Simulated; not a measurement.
# How long does PBE0 take for Li9?

Li9 has 9 atoms, and is taken here with a charge of +1 and with spin multiplicity 3, which need not be its ground state. A run at the PBE0/def2-TZVP level (126 basis functions) took 7.5 s, on 4 threads of an Arm Neoverse V1.

Neighbour distances: Li–Li 2.54 to 2.94 Å. Single points, computed with an electronic-structure code. Settings: def2-TZVP (126 functions); unrestricted; no search from other starts. Each one ran with 4 threads of an Arm Neoverse V1.

| Method | Energy (hartree) | Wall time | Notes |
| --- | --- | --- | --- |
| PBE | −67.29528 | 5.0 s | started from an earlier run |
| r²SCAN | −67.45016 | 12 s | started from an earlier run |
| PBE0 | −67.33187 | 7.5 s |  |

No ratio to PBE is drawn for r²SCAN or PBE0, because of different settings or a start from an earlier run.

The PBE0 run was launched with `dft run in.yaml --threads 4 --pin off --events-out ev --progress --plain --max-ram 3916MiB`.

Times are wall-clock times, each measured once on a shared host, where other jobs can slow it. The program was a development build of December 2026, and later builds may differ in speed. Results belong to these settings; their convergence is not shown here.
